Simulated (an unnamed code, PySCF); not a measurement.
# C3H3N: results and run times by method

C3H3N (SMILES C#C.C#N) has 7 atoms, and is taken here as neutral and with spin multiplicity 1. An NMR calculation at the PBE0/pcSseg-2 level (186 basis functions) finished in PySCF, on 1 thread of an Arm Neoverse N1.

Neighbour distances: C–N 1.14 Å, C–C 1.19 Å, C–H 1.05 to 1.06 Å. No bond of normal length joins C2H2 and CHN, which come within 2.52 Å. Single points, computed with the unnamed code. Hardware for each run: 1 thread of an AMD EPYC (Zen 3).

| Method | Basis | Energy (hartree) | Wall time | Notes |
| --- | --- | --- | --- | --- |
| r²SCAN-D4 | def2-SVP (71 functions) | −170.50906 | 3.6 s | no search from other starts |
| HF | STO-3G (23 functions) | −167.52983 | 0.61 s |  |

No ratio is drawn from the two times, since the runs differ in settings.

Another geometry was used too. Neighbour distances: C–N 1.15 Å, C–C 1.20 Å, C–H 1.07 Å. No bond of normal length joins CHN and C2H2, which come within 2.56 Å. NMR calculation with field gradients, computed with PySCF 2.14.0 (with in-house routines). Settings: pcSseg-2 (186 functions); density fitting; PBE0. Result: mean C shielding 93.2 ppm, mean H shielding 29.15 ppm, HOMO–LUMO gap 8.83 eV.

The r²SCAN-D4/def2-SVP run was launched with `dft run input.yaml --threads 1 --pin off --max-ram 2610MiB --events-out events.jsonl --progress --plain --runs-dir runs`.

Times are wall-clock times, each measured once on a shared host, where other jobs can slow it. The times of the unnamed code are those of a development build of December 2026. Unless noted, its times include a search for a lower state from other starts. Results belong to these settings; their convergence is not shown here.
